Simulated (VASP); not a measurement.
# SmI3 at 3 levels of theory: results, times and hardware

The system is a crystal of composition SmI3. A run at the r²SCAN+U level (4 atoms, 5×5×5 k mesh) took 6.6 min in VASP, with 1 MPI rank on an Intel Xeon Platinum 8375C (Ice Lake). Every run below took under ten minutes.

Cell: 4 atoms, space group Fm-3m, edges of 5.248 Å, angles of 60°, 25.55 Å³ per atom. Single points with populations, computed with VASP 6.6.1. Settings: spin-polarised.
- LDA+U (plane waves to 520 eV with PAW (I, Sm); 5×5×5 mesh; U = 3 eV on Sm; also fields on a grid): 4.7 min with 1 MPI rank on an Intel Xeon Platinum 8375C (Ice Lake); no gap, pressure 14.8 GPa, net moment 5.48 μB
- PBE (plane waves to 600 eV with PAW (I, Sm); 6×6×6 mesh): 4.1 min with 1 MPI rank on an Intel Xeon; no gap, pressure 19.4 GPa, net moment 5.08 μB
- r²SCAN+U (plane waves to 800 eV with PAW (I, Sm); 5×5×5 mesh; U = 3 eV on Sm; also fields on a grid): 6.6 min with 1 MPI rank on an Intel Xeon Platinum 8375C (Ice Lake); no gap, pressure 22.3 GPa, net moment 5.21 μB

No ratio to PBE is drawn for r²SCAN+U, since the runs differ in hardware and settings. The time of r²SCAN+U includes a first step with PBE, which took 2.3 min.

Each step of the r²SCAN+U run was launched with `mpirun -np 1 vasp_std > vasp.out`.

Times are wall-clock times, each measured once on a host shared with other jobs, which makes it rough. Some runs may not have reached the lowest state. The results hold for the settings shown, and need not be converged.
